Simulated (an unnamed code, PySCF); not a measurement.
# How long does PBE0 take for C4H8O3?

C4H8O3 (SMILES CCOCOC=O) has 15 atoms, and is taken here as neutral and with spin multiplicity 1. An NMR calculation at the PBE0 level (240 basis functions) finished in 30 s in PySCF, on 1 thread of an Arm Neoverse V2.

Neighbour distances: C–O 1.19 to 1.44 Å, C–C 1.52 Å, C–H 1.09 to 1.10 Å. Single points, computed with the unnamed code. Each one ran with 4 threads of an Arm Neoverse V2.
- r²SCAN-D4 (def2-SVP, 138 functions; no search from other starts): energy −382.40857 hartree
- HF (STO-3G, 43 functions): energy −375.79032 hartree

Neighbour distances: C–O 1.19 to 1.44 Å, C–C 1.52 Å, C–H 1.09 to 1.10 Å. NMR calculation with field gradients, run with PySCF 2.14.0 (with in-house routines). Settings: Sadlej pVTZ (240 functions); density fitting. PBE0 took 30 s on 1 thread of an Arm Neoverse V2. Result: mean C shielding 113.7 ppm, mean H shielding 27.89 ppm, HOMO–LUMO gap 7.78 eV.

The r²SCAN-D4/def2-SVP run was launched with `dft run input.yaml --threads 4 --pin off --max-ram 7830MiB --events-out events.jsonl --progress --plain --runs-dir runs`.

Times are wall-clock times, each measured once on a shared host, where other jobs can slow it. The unnamed code was a development build of December 2026. The results hold for the settings shown, and need not be converged.
